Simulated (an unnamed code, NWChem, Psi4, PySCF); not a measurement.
# The cost of calculations on C2H5O

C2H5O (SMILES CC[O]) has 8 atoms, and is taken here as neutral and with spin multiplicity 4, which need not be its ground state. A run at the CCSD(T)/aug-cc-pVDZ level (114 basis functions) finished in 82 s in the unnamed code, on 1 thread of an Intel Xeon 6975P-C (Granite Rapids).

Neighbour distances: C–O 1.36 Å, C–C 1.52 Å, C–H 1.09 to 1.11 Å. Single points, computed with the unnamed code. Settings: aug-cc-pVDZ (114 functions); unrestricted. Each run used 1 thread of an Intel Xeon 6975P-C (Granite Rapids).

| Method | Energy (hartree) | Correlation energy (hartree) | Wall time | Notes |
| --- | --- | --- | --- | --- |
| BLYP | −154.09825 | – | 8.4 s |  |
| SVWN5 | −152.85371 | – | 6.3 s |  |
| r²SCAN | −154.06291 | – | 17 s |  |
| HF | −153.24521 | – | 11 s |  |
| BHLYP | −154.04958 | – | 10 s |  |
| PBE0 | −153.96872 | – | 15 s |  |
| ωB97M-V | −154.05782 | – | 65 s |  |
| MP2 | −153.67147 | −0.42627 | 9.0 s | 3 frozen orbitals |
| CCSD(T) | −153.74564 | −0.50043 | 82 s | 3 frozen orbitals |

No ratio to BLYP is drawn for the higher levels, because of different settings or searches for a lower state. MP2 gives 85 % of the correlation energy of CCSD(T). The T1 diagnostic reaches 0.047, so coupled cluster is less dependable here than usual.

The geometry is the same as above. Single points, run with Psi4 1.11. Settings: aug-cc-pVDZ (114 functions); unrestricted.

| Method | Energy (hartree) | Correlation energy (hartree) | Dipole (D) | Notes |
| --- | --- | --- | --- | --- |
| BLYP | −154.09825 | – | 2.52 | also forces |
| M06-L | −154.10924 | – | 5.69 | also forces |
| HF | −153.24521 | – | 4.26 | also forces |
| HSE06 | −153.98233 | – | 3.17 |  |
| DSD-PBEP86 | −153.82367 | – | – | 3 frozen orbitals |
| MP2 | −153.67147 | −0.42627 | – | 3 frozen orbitals |
| MP3 | −153.71005 | −0.46485 | – | 3 frozen orbitals |

The geometry is the same as above. Single points, run with PySCF 2.14.0. Settings: aug-cc-pVDZ (114 functions); unrestricted.

| Method | Energy (hartree) | Dipole (D) | Notes |
| --- | --- | --- | --- |
| PBE | −153.96710 | 2.77 |  |
| r²SCAN | −154.06291 | 3.57 |  |
| PBE0 | −153.96872 | 3.35 |  |
| B2PLYP | −153.98491 | – | 3 frozen orbitals |

The geometry is the same as above. Single points, run with NWChem 7.3.0. Settings: aug-cc-pVDZ (114 functions); unrestricted.

| Method | Energy (hartree) | Correlation energy (hartree) | Dipole (D) | Notes |
| --- | --- | --- | --- | --- |
| PBE | −153.96710 | – | – |  |
| r²SCAN | −154.06289 | – | 3.57 |  |
| HF | −153.24521 | – | – |  |
| B3LYP | −154.15053 | – | 2.89 |  |
| B2PLYP | −153.98491 | – | – | 3 frozen orbitals |
| MP2 | −153.67147 | −0.42627 | – | 3 frozen orbitals |

No ratio to PBE is drawn for the higher levels, since the runs differ in hardware or settings.

The CCSD(T) run was launched with `dft run molecule.yaml --threads 1 --pin off --max-ram 3480MiB --events-out events.jsonl --progress --plain --runs-dir runs`.

Each time is the wall time of a single run on a host shared with other jobs, which makes it rough. The times of the unnamed code are those of a development build of December 2026. Unless noted, its times include a search for a lower state from other starts. The results hold for the settings shown, and need not be converged.
